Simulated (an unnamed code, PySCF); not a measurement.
C4H6O3 at 4 levels of theory: results, times and hardware

C4H6O3 (SMILES C=C(OC)C(=O)O) has 13 atoms, and is taken here as neutral and with spin multiplicity 1. A run at the CCSD(T)/def2-SVP level (128 basis functions) took 23 s in the unnamed code, on 4 threads of an Arm Neoverse V1.

Neighbour distances: C–O 1.21 to 1.41 Å, C–C 1.34 to 1.50 Å, O–H 0.97 Å, C–H 1.09 to 1.11 Å. Single points, run with the unnamed code. Each one ran with 4 threads of an Arm Neoverse V1.

Method   Basis                       Energy (hartree)  Correlation energy (hartree)  Wall time  Notes
MP2      def2-TZVPP (301 functions)  −381.03848        −1.34656                      7.8 s      7 frozen orbitals
CCSD(T)  def2-SVP (128 functions)    −380.40221        −1.15809                      23 s       7 frozen orbitals

No ratio is drawn from the two times, since the runs differ in settings.

Another geometry was used too. Neighbour distances: C–O 1.20 to 1.41 Å, C–C 1.33 to 1.49 Å, O–H 0.97 Å, C–H 1.07 to 1.09 Å. NMR calculation, run with PySCF 2.14.0 (with in-house routines). Settings: def2-SVP (128 functions); density fitting; WP04. Result: mean C shielding 73.2 ppm, mean H shielding 27.69 ppm, HOMO–LUMO gap 5.03 eV.

Another geometry was used too. Neighbour distances: C–O 1.21 to 1.41 Å, C–C 1.34 to 1.49 Å, O–H 0.97 Å, C–H 1.07 to 1.09 Å. Single point, run with the unnamed code. Settings: def2-SVP (128 functions); no search from other starts. r²SCAN-D4 took 2.0 s on 4 threads of an Arm Neoverse V1. Result: energy −381.19568 hartree.

The CCSD(T)/def2-SVP run was launched with:
    dft run input.yaml --threads 4 --pin off --max-ram 8700MiB --events-out events.jsonl --progress --plain --runs-dir runs

Each time is the wall time of a single run on a shared host, where other jobs can slow it. The unnamed code was a development build of December 2026, and later builds may differ in speed. Unless noted, its times include a search for a lower state from other starts. The results hold for the settings shown, and need not be converged.
